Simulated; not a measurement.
# How long does PBE0 take for Ge2H6Te?

Ge2H6Te has 9 atoms, and is taken here as neutral and with spin multiplicity 3, which need not be its ground state. A run at the PBE0-D4/def2-TZVP level (182 basis functions) took 4.2 s, on 4 threads of an Intel Xeon Platinum 8581C (Emerald Rapids). Every run below took under ten seconds.

Neighbour distances: Ge–Te 2.59 Å, Ge–H 1.55 Å. Single points, run with an electronic-structure code. Settings: def2-TZVP (182 functions); unrestricted; no search from other starts; core potential. Each one ran with 4 threads of an Intel Xeon Platinum 8581C (Emerald Rapids).
- PBE-D4 (started from an earlier run): 1.9 s; energy −4424.89607 hartree
- r²SCAN-D4 (started from an earlier run): 4.2 s; energy −4425.62423 hartree
- PBE0-D4: 4.2 s; energy −4425.02518 hartree

No ratio to PBE-D4 is drawn for r²SCAN-D4 or PBE0-D4, because of different settings or a start from an earlier run.

The PBE0-D4 run was launched with `dft run in.yaml --threads 4 --pin off --events-out ev --progress --plain --max-ram 3916MiB`.

Times are wall-clock times, each measured once on a host shared with other jobs, which makes it rough. The program was a development build of December 2026, and later builds may differ in speed. The results hold for the settings shown, and need not be converged.
